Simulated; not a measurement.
# The cost of calculations on C3H7BO2

C3H7BO2 (SMILES CB(C)OC=O) has 13 atoms, and is taken here as neutral and with spin multiplicity 1. A run at the CCSD(T)/def2-TZVPP level (284 basis functions) finished in 6.0 min, on 4 threads of an Arm Neoverse V1. Every run below took under ten minutes.

Neighbour distances: C–O 1.19 to 1.34 Å, B–O 1.40 Å, B–C 1.56 Å, C–H 1.09 to 1.10 Å. Single points, run with an electronic-structure code. Each run used 4 threads of an Arm Neoverse V1.

| Method | Basis | Energy (hartree) | Correlation energy (hartree) | HOMO–LUMO gap (eV) | Dipole (D) | Wall time | Notes |
| --- | --- | --- | --- | --- | --- | --- | --- |
| LDA | def2-TZVPP (284 functions) | −291.54862 | – | 4.62 | – | 1.6 s |  |
| BLYP-D4 | def2-TZVPP (284 functions) | −293.93864 | – | 4.78 | – | 2.7 s |  |
| B97M-V | def2-TZVPP (284 functions) | −293.98778 | – | 5.62 | – | 12 s |  |
| r²SCAN-D4 | def2-TZVPP (284 functions) | −293.85506 | – | 5.37 | 1.74 | 6.0 s | also forces |
| BHLYP-D4 | def2-TZVPP (284 functions) | −293.86495 | – | 10.25 | – | 3.7 s |  |
| HSE06-D4 | def2-TZVPP (284 functions) | −293.66358 | – | 6.68 | – | 4.0 s |  |
| PBE0-D4 | def2-TZVPP (284 functions) | −293.67981 | – | 7.48 | – | 3.6 s |  |
| PBE-QIDH | def2-TZVPP (284 functions) | −293.62988 | – | – | – | 7.5 s | 6 frozen orbitals |
| MP2 | def2-QZVPP (552 functions) | −293.43633 | −1.14103 | – | – | 34 s | 6 frozen orbitals |
| RPA@PBE | def2-TZVPP (284 functions) | −293.93110 | −1.71568 | – | – | 7.5 s | 6 frozen orbitals |
| CCSD(T) | def2-TZVPP (284 functions) | −293.42876 | −1.14696 | – | – | 6.0 min | 6 frozen orbitals |

With matching settings and hardware, PBE-QIDH/def2-TZVPP took about 4.8 times as long as LDA/def2-TZVPP, RPA@PBE/def2-TZVPP about 4.8 times and CCSD(T)/def2-TZVPP about 230 times. No ratio to LDA/def2-TZVPP is drawn for r²SCAN-D4/def2-TZVPP or MP2/def2-QZVPP, since the runs differ in settings.

Times are wall-clock times, each measured once on a shared host, where other jobs can slow it. The times of the program are those of a development build of December 2026. Unless noted, its times include a search for a lower state from other starts. The results hold for the settings shown, and need not be converged.
